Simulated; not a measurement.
C5 at 6 levels of theory: results, times and hardware

C5 has 5 atoms, and is taken here with a charge of −1 and with spin multiplicity 2. A run at the CCSD(T)/def2-TZVPPD level (185 basis functions) needed 6.2 min, on 4 threads of an Arm Neoverse V2, building on an earlier run. Every run below took under ten minutes.

Neighbour distances: C–C 1.28 to 1.43 Å. Single points, run with an electronic-structure code. Settings: unrestricted; no search from other starts; started from an earlier run. Each one ran with 4 threads of an Arm Neoverse V2.

Method     Basis                        Energy (hartree)  Correlation energy (hartree)  Wall time  Notes
PBE-D4     def2-TZVPD (185 functions)   −190.12161        –                             2.1 s      also forces
revPBE-D4  def2-TZVPD (185 functions)   −190.33213        –                             1.9 s
r²SCAN-D4  def2-TZVPD (185 functions)   −190.24242        –                             3.6 s
HF         def2-TZVPD (185 functions)   −189.15188        –                             2.5 s
PBE0-D4    def2-TZVPD (185 functions)   −190.11487        –                             2.8 s
CCSD(T)    def2-TZVPPD (185 functions)  −189.92022        −0.76834                      6.2 min    5 frozen orbitals

No ratio to PBE-D4/def2-TZVPD is drawn for r²SCAN-D4/def2-TZVPD, PBE0-D4/def2-TZVPD or CCSD(T)/def2-TZVPPD, since the runs differ in settings. ⟨S²⟩ of the unrestricted determinant reaches 0.96, against 0.75 for a pure spin state.

The CCSD(T)/def2-TZVPPD run was launched with:
    dft run in.yaml --threads 4 --pin off --events-out ev --progress --plain --max-ram 3916MiB

Each time is the wall time of a single run on a host shared with other jobs, which makes it rough. The times of the program are those of a development build of December 2026. The results hold for the settings shown, and need not be converged.
